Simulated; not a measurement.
# How long does HSE06 take for Ca32O33?

The system is a supercell of composition Ca32O33. A run at the HSE06 level (65 atoms, 1×1×1 shifted k mesh) took 14 s, on one NVIDIA GB200 GPU and 8 threads of an Arm Neoverse V2.

Cell: 65 atoms, edges of 9.535 Å, angles of 90°, 13.34 Å³ per atom. Single points with forces, populations and analysis of states, run with an electronic-structure code. Settings: a 1×1×1 shifted k mesh; no spin polarisation; symmetry off.

| Method | Basis | Gap (eV) | Largest force (eV/Å) | Wall time | Hardware |
| --- | --- | --- | --- | --- | --- |
| LDA | PAW, 420 eV | 3.84 | 0.255 | 8.8 s | 1 × NVIDIA H100 + 2 threads, AMD EPYC 7R13 (Zen 3) |
| PBE | PAW, 420 eV | 4.03 | 0.276 | 6.8 s | 1 × NVIDIA H100 + 2 threads, AMD EPYC 7R13 (Zen 3) |
| r²SCAN | PAW, 500 eV | 4.58 | 0.060 | 9.3 s | 1 × NVIDIA H100 + 2 threads, AMD EPYC 7R13 (Zen 3) |
| HSE06 | PAW, 420 eV | 5.92 | 0.642 | 14 s | 1 × NVIDIA GB200 + 8 threads, Arm Neoverse V2 |
| PBE0 | PAW, 420 eV | 6.68 | 0.641 | 41 s | 1 × NVIDIA H100 + 2 threads, AMD EPYC 7R13 (Zen 3) |

No ratio to PBE is drawn for r²SCAN, HSE06 or PBE0, because of different hardware or settings or a GPU on a shared host. The gap is 1.89 eV wider with HSE06 than with PBE.

The HSE06 run was launched with `dft run in.yaml --threads 8 --pin off --max-ram 118750MiB --runs-dir r --events-out ev --progress --plain --backend cuda --devices 0, --max-vram 170GiB`.

Each time is the wall time of a single run on a shared host, where other jobs can slow it. Other jobs may have used the GPU too. The times of the program are those of a development build of December 2026. Gaps lie between the cell's highest filled and lowest empty level on the k mesh. The results hold for the settings shown, and need not be converged.
